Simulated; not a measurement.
# How long does r²SCAN take for C2H5BSi?

C2H5BSi has 9 atoms, and is taken here as neutral and with spin multiplicity 1. A run at the r²SCAN-D4/def2-SVP level (85 basis functions) finished in 0.75 s, on 2 threads of an Intel Xeon Platinum 8488C (Sapphire Rapids). Every run below took under ten seconds.

Neighbour distances: Si–C 1.78 Å, B–C 1.51 to 1.59 Å, C–H 1.09 Å, B–H 1.18 Å. Single points, run with an electronic-structure code. Each one ran with 2 threads of an Intel Xeon Platinum 8488C (Sapphire Rapids).

| Method | Basis | Energy (hartree) | Wall time | Notes |
| --- | --- | --- | --- | --- |
| r²SCAN-D4 | def2-SVP (85 functions) | −393.22023 | 0.75 s | no search from other starts |
| HF | STO-3G (29 functions) | −387.60282 | 0.10 s |  |

No cost ratio is given, since the runs differ in settings.

The r²SCAN-D4/def2-SVP run was launched with `dft run input.yaml --threads 2 --pin off --max-ram 4350MiB --events-out events.jsonl --progress --plain --runs-dir runs`.

Times are wall-clock times, each measured once on a host shared with other jobs, which makes it rough. The times of the program are those of a development build of December 2026. Unless noted, its times include a search for a lower state from other starts. Results belong to these settings; their convergence is not shown here.
